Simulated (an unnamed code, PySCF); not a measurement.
# Timings for C2H8Si2: PBE, CCSD(T) and more

C2H8Si2 has 12 atoms, and is taken here as neutral and with spin multiplicity 1. A run at the CCSD(T)/def2-TZVPP level (258 basis functions) needed 4.6 min in the unnamed code, on 4 threads of an Intel Xeon at 2.5 GHz, building on an earlier run.

Neighbour distances: Si–Si 2.66 Å, Si–C 1.92 Å, Si–H 1.51 Å, C–H 1.11 Å. Single points, computed with the unnamed code. Settings: no search from other starts. Each run used 4 threads of an Intel Xeon at 2.5 GHz.

| Method | Basis | Energy (hartree) | Correlation energy (hartree) | HOMO–LUMO gap (eV) | Wall time | Notes |
| --- | --- | --- | --- | --- | --- | --- |
| LDA | def2-TZVP (184 functions) | −656.95203 | – | 5.50 | 1.7 s | started from an earlier run |
| PBE-D4 | def2-TZVP (184 functions) | −659.64565 | – | 5.62 | 2.7 s | started from an earlier run |
| r²SCAN-D4 | def2-TZVP (184 functions) | −659.95480 | – | 6.23 | 5.5 s | started from an earlier run; also forces |
| HF | STO-3G (36 functions) | −650.68851 | – | 20.29 | 0.30 s |  |
| LC-ωPBE | def2-TZVP (184 functions) | −659.82807 | – | 12.28 | 3.9 s | started from an earlier run |
| PBE0-D4 | def2-TZVP (184 functions) | −659.72081 | – | 7.59 | 3.8 s | started from an earlier run |
| ωB97M-V | def2-TZVP (184 functions) | −659.95863 | – | 11.28 | 9.6 s | started from an earlier run |
| MP2 | def2-TZVP (184 functions) | −658.87597 | −0.57036 | – | 3.5 s | 12 frozen orbitals; started from an earlier run |
| RPA@PBE | def2-TZVP (184 functions) | −659.27826 | −1.02368 | – | 5.5 s | 12 frozen orbitals; started from an earlier run |
| CCSD(T) | def2-TZVPP (258 functions) | −658.98509 | −0.67734 | – | 4.6 min | 12 frozen orbitals; started from an earlier run |

No ratio to PBE-D4/def2-TZVP is drawn for the higher levels, because of different settings or a start from an earlier run.

Another geometry was used too. Neighbour distances: Si–Si 2.65 Å, Si–C 1.91 Å, Si–H 1.50 Å, C–H 1.10 Å. NMR calculations, computed with PySCF 2.14.0 (with in-house routines). Settings: pcSseg-2 (270 functions); density fitting. Hardware for each run: 1 thread of an Arm Neoverse V1.

| Method | Mean C shielding (ppm) | Mean H shielding (ppm) | HOMO–LUMO gap (eV) |
| --- | --- | --- | --- |
| PBE | 187.2 | 28.16 | 5.58 |
| PBE0 | 192.8 | 28.39 | 7.52 |

The CCSD(T)/def2-TZVPP run was launched with `dft run in.yaml --threads 4 --pin off --events-out ev --progress --plain --max-ram 3916MiB`.

Each time is the wall time of a single run on a shared host, where other jobs can slow it. The times of the unnamed code are those of a development build of December 2026. The results hold for the settings shown, and need not be converged.
